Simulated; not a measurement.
# What PBE and CCSD(T) cost for C2H7NOSn

C2H7NOSn (SMILES C=[N][SnH]([CH3])[OH]) has 12 atoms, and is taken here as neutral and with spin multiplicity 1. A run at the CCSD(T)/def2-TZVPP level (272 basis functions) took 10 min, on 4 threads of an AMD EPYC.

Neighbour distances include: Sn–O 1.98 Å, Sn–N 2.05 Å, Sn–C 2.13 Å, C–N 1.26 Å. Single points, computed with an electronic-structure code. Settings: core potential. Each one ran with 4 threads of an AMD EPYC.

| Method | Basis | Energy (hartree) | Correlation energy (hartree) | HOMO–LUMO gap (eV) | Dipole (D) | Wall time | Notes |
| --- | --- | --- | --- | --- | --- | --- | --- |
| PBE-D4 | def2-TZVPP (272 functions) | −424.52490 | – | 3.73 | 1.83 | 4.6 s | also forces |
| r²SCAN-D4 | def2-TZVPP (272 functions) | −424.74182 | – | 4.20 | 1.86 | 7.5 s | also forces |
| PBE0-D4 | def2-TZVPP (272 functions) | −424.54337 | – | 6.19 | – | 6.0 s |  |
| ωB97M-V | def2-TZVPP (272 functions) | −424.64015 | – | 10.41 | 1.85 | 19 s | also forces |
| ωB97X-V | def2-TZVPP (272 functions) | −424.69258 | – | 10.81 | – | 14 s |  |
| B2PLYP | def2-TZVPP (272 functions) | −424.40343 | – | – | – | 14 s | 8 frozen orbitals |
| MP2 | def2-QZVPP (520 functions) | −423.94539 | −1.38394 | – | – | 58 s | 8 frozen orbitals |
| CCSD(T) | def2-TZVPP (272 functions) | −423.73177 | −1.18279 | – | – | 10 min | 8 frozen orbitals |

With matching settings and hardware, r²SCAN-D4/def2-TZVPP took about 1.6 times as long as PBE-D4/def2-TZVPP, and ωB97M-V/def2-TZVPP about 4.1 times. No ratio to PBE-D4/def2-TZVPP is drawn for the other higher levels, since the runs differ in settings.

The CCSD(T)/def2-TZVPP run was launched with `dft run in.yaml --threads 4 --pin off --events-out ev --progress --plain --max-ram 10444MiB`.

Each time is the wall time of a single run on a shared host, where other jobs can slow it. The program was a development build of December 2026, and later builds may differ in speed. Unless noted, its times include a search for a lower state from other starts. The results hold for the settings shown, and need not be converged.
